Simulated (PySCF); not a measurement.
# The cost of calculations on C5H6ClF

C5H6ClF (SMILES FC1C=CC(Cl)C1) has 13 atoms, and is taken here as neutral and with spin multiplicity 1. An NMR calculation at the PBE0/pcSseg-1 level (156 basis functions) took 25 s in PySCF, on 1 thread of an Intel Xeon at 2.7 GHz. Every run below took under a minute.

Neighbour distances: C–Cl 1.80 Å, C–F 1.38 Å, C–C 1.34 to 1.53 Å, C–H 1.09 to 1.11 Å. NMR calculations, computed with PySCF 2.14.0 (with in-house routines). Settings: pcSseg-1 (156 functions); density fitting; continuum solvent, chloroform. Hardware for each run: 1 thread of an Intel Xeon at 2.7 GHz.

| Method | Mean C shielding (ppm) | Mean H shielding (ppm) | HOMO–LUMO gap (eV) | Wall time |
| --- | --- | --- | --- | --- |
| PBE0 | 85.1 | 26.59 | 7.53 | 25 s |
| ωB97X-D | 85.2 | 26.73 | 11.19 | 38 s |

Times are wall-clock times, each measured once on a shared host, where other jobs can slow it. The results hold for the settings shown, and need not be converged.
